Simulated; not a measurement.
# AlSiH3O4Cl2 at 3 levels of theory: results, times and hardware

AlSiH3O4Cl2 (SMILES O[Si](O)(O)[O][Al]([Cl])[Cl]) has 11 atoms, and is taken here as neutral and with spin multiplicity 1. A run at the ωB97M-V/def2-TZVPP level (334 basis functions) took 7.7 s, on 8 threads of an Intel Xeon Platinum 8488C (Sapphire Rapids). Every run below took under ten seconds.

Neighbour distances: Al–Cl 2.02 Å, Si–O 1.61 to 1.64 Å, Al–O 1.66 Å, O–H 0.95 Å. Single points, run with an electronic-structure code. Each run used 2 threads of an Intel Xeon 6975P-C (Granite Rapids).
- r²SCAN-D4 (def2-SVP, 143 functions; no search from other starts): 1.9 s; energy −1754.48674 hartree, HOMO–LUMO gap 6.51 eV
- HF (STO-3G, 59 functions): 0.30 s; energy −1731.22251 hartree

No cost ratio is given, since the runs differ in settings.

Another geometry was used too. Neighbour distances: Al–Cl 2.02 to 2.03 Å, Si–O 1.61 to 1.64 Å, Al–O 1.66 Å, O–H 0.95 Å. Single point with forces, computed with an electronic-structure code. Settings: def2-TZVPP (334 functions). ωB97M-V took 7.7 s on 8 threads of an Intel Xeon Platinum 8488C (Sapphire Rapids). Result: energy −1755.49670 hartree, dipole 0.39 D.

The ωB97M-V/def2-TZVPP run was launched with `dft run input.yaml --threads 8 --pin off --max-ram 24576MiB --backend cpu --events-out ev --progress --plain --runs-dir out`.

Each time is the wall time of a single run on a shared host, where other jobs can slow it. The program was a development build of December 2026, and later builds may differ in speed. Unless noted, its times include a search for a lower state from other starts. Results belong to these settings; their convergence is not shown here.
